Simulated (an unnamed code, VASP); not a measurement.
# How long does r²SCAN take for ThSiO4?

The system is a crystal of composition ThSiO4. A run at the r²SCAN level (12 atoms, 5×5×5 k mesh) finished in 8.9 min in VASP, with 1 MPI rank on an Intel Xeon 6975P-C (Granite Rapids).

Cell: 12 atoms, space group I4_1/amd, edges of 5.959 Å, angles of 106.4°, 106.4° and 115.9°, 13.45 Å³ per atom. Single points with forces and stress, run with VASP 6.6.1. Settings: plane waves to 520 eV with PAW (O, Si, Th); a 5×5×5 k mesh; no spin polarisation.
- PBE: 22 min with 1 MPI rank on an Intel Xeon Platinum 8375C (Ice Lake); gap 5.05 eV, pressure 3.5 GPa, largest force 0.044 eV/Å
- r²SCAN (also field gradients): 8.9 min with 1 MPI rank on an Intel Xeon 6975P-C (Granite Rapids); gap 5.67 eV, pressure 0.0 GPa, largest force 0.368 eV/Å

No cost ratio is given, since the runs differ in hardware and settings. The gap is 0.62 eV wider with r²SCAN than with PBE. The time of r²SCAN includes a first step with PBE, which took 97 s. A busy host probably lengthened the run of r²SCAN.

Starting cell: 12 atoms, space group I4_1/amd, edges of 6.018 Å, angles of 106.9°, 106.9° and 114.8°, 13.89 Å³ per atom. Relaxation of cell and atoms, run with the unnamed code. Further output: DOS, Bader charges, populations and fields on a grid. Settings: plane waves to 500 eV with PAW; a 4×4×4 k mesh; no spin polarisation; started from an earlier run. Result: relaxed volume 13.48 Å³/atom, gap 5.62 eV.

Each step of the r²SCAN (VASP) run was launched with `mpirun -np 1 vasp_std > vasp.out`.

Times are wall-clock times, each measured once on a host shared with other jobs, which makes it rough. Gaps are read on the k mesh, which can miss the band edges. The results hold for the settings shown, and need not be converged.
